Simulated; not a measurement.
# GeIF2: results and run times by method

GeIF2 has 4 atoms, and is taken here with a charge of +1 and with spin multiplicity 1. A run at the PBE0-DH/def2-mTZVPP level (120 basis functions) finished in 14 s, on 4 threads of an Arm Neoverse V1. Every run below took under a minute.

Neighbour distances: Ge–I 2.53 Å, Ge–F 1.73 Å. Single point, computed with an electronic-structure code. Settings: def2-SVPD (119 functions); core potential. r²SCANh-D4 took 3.0 s on 4 threads of an Arm Neoverse V1. Result: energy −2573.70077 hartree.

Another geometry was used too. Neighbour distances: Ge–I 2.64 Å, Ge–F 1.63 to 1.78 Å. The geometry need not be a minimum. Single point with forces, computed with an electronic-structure code. Settings: def2-mTZVPP (120 functions); core potential. PBE0-DH (15 frozen orbitals) took 14 s on 4 threads of an Arm Neoverse V1. Result: energy −2573.43827 hartree.

The PBE0-DH/def2-mTZVPP run was launched with `dft run in.yaml --threads 4 --pin off --events-out ev --progress --plain --max-ram 10444MiB`.

Each time is the wall time of a single run on a shared host, where other jobs can slow it. The program was a development build of December 2026, and later builds may differ in speed. Unless noted, its times include a search for a lower state from other starts. The results hold for the settings shown, and need not be converged.
